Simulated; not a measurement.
# Li3N2: results and run times by method

Li3N2 has 5 atoms, and is taken here with a charge of −1 and with spin multiplicity 1. A run at the CCSD(T)/def2-TZVPPD level (140 basis functions) finished in 11 s, on 4 threads of an Arm Neoverse V2, building on an earlier run. Every run below took under a minute.

Neighbour distances: N–N 1.23 Å, Li–N 1.80 to 1.89 Å, Li–Li 2.97 Å. Single points, run with an electronic-structure code. Settings: no search from other starts. Hardware for each run: 4 threads of an Arm Neoverse V2.

| Method | Basis | Energy (hartree) | Correlation energy (hartree) | HOMO–LUMO gap (eV) | Wall time | Notes |
| --- | --- | --- | --- | --- | --- | --- |
| PBE-D4 | def2-TZVPD (125 functions) | −131.93776 | – | 0.22 | 0.75 s | started from an earlier run |
| r²SCAN-D4 | def2-TZVPD (125 functions) | −132.04126 | – | 0.26 | 1.8 s | started from an earlier run |
| HF | STO-3G (25 functions) | −129.42127 | – | 3.58 | 0.10 s |  |
| B3LYP-D4 | def2-TZVPD (125 functions) | −132.14799 | – | 0.67 | 1.2 s | started from an earlier run |
| HSE06-D4 | def2-TZVPD (125 functions) | −131.92703 | – | 0.29 | 1.1 s | started from an earlier run |
| r²SCANh-D4 | def2-TZVPD (125 functions) | −132.02984 | – | 0.49 | 1.9 s | started from an earlier run |
| MP2 | def2-TZVPD (125 functions) | −131.80797 | −0.54380 | – | 0.75 s | 2 frozen orbitals; started from an earlier run |
| RPA@PBE | def2-TZVPD (125 functions) | −132.14778 | −0.92095 | – | 2.7 s | 2 frozen orbitals; started from an earlier run |
| CCSD(T) | def2-TZVPPD (140 functions) | −131.86103 | −0.59585 | – | 11 s | 2 frozen orbitals; started from an earlier run |

No ratio to PBE-D4/def2-TZVPD is drawn for the higher levels, because of different settings or a start from an earlier run. The highest filled level lies above zero in at least one run, where the extra charge is then held only by the finite basis.

The CCSD(T)/def2-TZVPPD run was launched with `dft run in.yaml --threads 4 --pin off --events-out ev --progress --plain --max-ram 3916MiB`.

Times are wall-clock times, each measured once on a host shared with other jobs, which makes it rough. The program was a development build of December 2026, and later builds may differ in speed. Results belong to these settings; their convergence is not shown here.
